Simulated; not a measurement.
# Timings for In4Bi3P: PBE and r²SCAN

The system is a crystal of composition In4Bi3P. A run at the r²SCAN level (8 atoms, 6×4×4 k mesh) took 72 s, on 2 threads of an Arm Neoverse V2.

Cell: 8 atoms, space group Pmm2, edges of 4.617, 9.272 and 6.524 Å, angles of 90°, 34.91 Å³ per atom. Single points with forces, stress and bands on a path, run with an electronic-structure code. Settings: a 6×4×4 k mesh; no spin polarisation. Each one ran with 2 threads of an Arm Neoverse V2.

| Method | Basis | Gap (eV) | Pressure (GPa) | Largest force (eV/Å) | Wall time |
| --- | --- | --- | --- | --- | --- |
| PBE | PAW, 420 eV | none | 1.5 | 0.081 | 35 s |
| r²SCAN | PAW, 500 eV | none | 0.0 | 0.001 | 72 s |

No cost ratio is given, since the runs differ in settings.

The r²SCAN run was launched with `dft run input.yaml --threads 2 --pin off --max-ram 3686MiB --backend cpu --events-out ev --progress --plain --runs-dir out`.

Each time is the wall time of a single run on a host shared with other jobs, which makes it rough. The times of the program are those of a development build of December 2026. Results belong to these settings; their convergence is not shown here.
